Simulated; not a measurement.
# C3H10NO3V: results and run times by method

C3H10NO3V has 18 atoms, and is taken here with a charge of +1 and with spin multiplicity 2. A run at the MP2/def2-QZVPP level (792 basis functions) took 2.1 min, on one NVIDIA H100 GPU and 4 threads of an AMD EPYC 7R13 (Zen 3).

Neighbour distances include: V–O 1.76 to 1.78 Å, V–N 1.61 Å, V–C 2.70 Å, C–O 1.39 to 1.41 Å. Single points, computed with an electronic-structure code. Settings: unrestricted. Each run used one NVIDIA H100 GPU and 4 threads of an AMD EPYC 7R13 (Zen 3).

| Method | Basis | Energy (hartree) | Correlation energy (hartree) | Wall time | Notes |
| --- | --- | --- | --- | --- | --- |
| PBE-D4 | def2-TZVPP (421 functions) | −1344.07687 | – | 13 s |  |
| r²SCAN-D4 | def2-TZVPP (421 functions) | −1344.49834 | – | 16 s |  |
| B3LYP-D4 | def2-TZVPP (421 functions) | −1344.74698 | – | 9.5 s |  |
| PBE0-D4 | def2-TZVPP (421 functions) | −1344.03209 | – | 11 s |  |
| ωB97M-V | def2-TZVPP (421 functions) | −1344.43502 | – | 16 s |  |
| B2PLYP | def2-TZVPP (421 functions) | −1344.23718 | – | 24 s | 12 frozen orbitals |
| MP2 | def2-QZVPP (792 functions) | −1343.22464 | −2.00024 | 2.1 min | 12 frozen orbitals |

No ratio to PBE-D4/def2-TZVPP is drawn for the higher levels, because of different settings or searches for a lower state. ⟨S²⟩ of the unrestricted determinant reaches 2.10, against 0.75 for a pure spin state.

The MP2/def2-QZVPP run was launched with `dft run in.yaml --threads 4 --pin off --events-out ev --progress --plain --max-ram 41984MiB --backend cuda --devices 0, --max-vram 37GiB`.

Each time is the wall time of a single run on a host shared with other jobs, which makes it rough. Other jobs may have used the GPU too. The times of the program are those of a development build of December 2026. Unless noted, its times include a search for a lower state from other starts. The results hold for the settings shown, and need not be converged.
